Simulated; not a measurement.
# BSi2H6: results and run times by method

BSi2H6 has 9 atoms, and is taken here with a charge of +1 and with spin multiplicity 1. A run at the CCSD(T)/def2-TZVPP level (199 basis functions) took 28 s, on 2 threads of an Arm Neoverse V2. Every run below took under a minute.

Neighbour distances: Si–Si 2.50 Å, B–Si 1.87 to 2.00 Å, Si–H 1.47 to 1.74 Å, B–H 1.18 to 1.36 Å. Single points, computed with an electronic-structure code. Settings: def2-TZVPP (199 functions). Hardware for each run: 2 threads of an Arm Neoverse V2.

| Method | Energy (hartree) | Correlation energy (hartree) | HOMO–LUMO gap (eV) | Wall time | Notes |
| --- | --- | --- | --- | --- | --- |
| PBE-D4 | −606.76030 | – | – | 2.0 s |  |
| r²SCAN-D4 | −607.03115 | – | – | 3.8 s |  |
| B3LYP-D4 | −607.16086 | – | – | 2.4 s |  |
| PBE0-D4 | −606.82446 | – | 5.55 | 2.6 s |  |
| ωB97M-V | −607.02776 | – | – | 8.5 s |  |
| CCSD(T) | −606.13026 | −0.41851 | – | 28 s | 11 frozen orbitals |

With matching settings and hardware, r²SCAN-D4 took about 1.9 times as long as PBE-D4, ωB97M-V about 4.3 times and CCSD(T) about 14 times.

The CCSD(T) run was launched with `dft run in.yaml --threads 2 --pin off --events-out ev --progress --plain --max-ram 4352MiB`.

Times are wall-clock times, each measured once on a shared host, where other jobs can slow it. The times of the program are those of a development build of December 2026. Unless noted, its times include a search for a lower state from other starts. Results belong to these settings; their convergence is not shown here.
